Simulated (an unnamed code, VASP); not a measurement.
# How long does HSE06 take for MgB15N15?

The system is a supercell of composition MgB15N15 with a charge of −1 per cell. A run at the HSE06 level (31 atoms, 1×1×1 shifted k mesh) finished in 22 s in the unnamed code, on 8 threads of an Intel Xeon Platinum 8259CL (Cascade Lake), building on an earlier run.

Cell: 31 atoms, edges of 6.277 Å, angles of 109.5°, 6.14 Å³ per atom. Single points with forces, computed with the unnamed code. Settings: a 1×1×1 shifted k mesh; spin-polarised; total moment held. Each one ran with 8 threads of an Intel Xeon Platinum 8259CL (Cascade Lake).
- PBE (plane waves to 550 eV with PAW (an earlier set)): 3.1 s; gap 0.83 eV, largest force 0.006 eV/Å, net moment 1.00 μB
- r²SCAN (plane waves to 500 eV with PAW (an earlier set)): 5.4 s; gap 1.23 eV, largest force 0.178 eV/Å, net moment 1.00 μB
- HSE06 (plane waves to 420 eV with PAW (an earlier set); started from an earlier run; also populations, field gradients and analysis of states): 22 s; gap 2.00 eV, largest force 0.249 eV/Å, net moment 1.00 μB

No ratio to PBE is drawn for r²SCAN or HSE06, since the runs differ in settings. At one k point in this cell, the results of HSE06 may be off.

The cell is the same as above. Single points with forces, stress and populations, run with VASP 6.6.1. Settings: plane waves to 520 eV with PAW (B, Mg, N); a 1×1×1 shifted k mesh; spin-polarised; total moment held.
- PBE (symmetry off; also fields on a grid): largest force 0.024 eV/Å, net moment 1.00 μB
- r²SCAN (also fields on a grid): largest force 0.166 eV/Å, net moment 1.00 μB
- HSE06 (PRECFOCK = Fast; symmetry off; also field gradients): largest force 0.209 eV/Å, net moment 1.00 μB

The HSE06 (unnamed code) run was launched with `dft run input.yaml --threads 8 --pin off --max-ram 19783MiB --backend cpu --events-out ev --progress --plain --runs-dir out`.

Times are wall-clock times, each measured once on a host shared with other jobs, which makes it rough. The times of the unnamed code are those of a development build of December 2026. With spin, its times can include a search for a lower state. Gaps lie between the cell's highest filled and lowest empty level on the k mesh. The 1×1×1 mesh is coarse, and a denser one would cost more. Results belong to these settings; their convergence is not shown here.
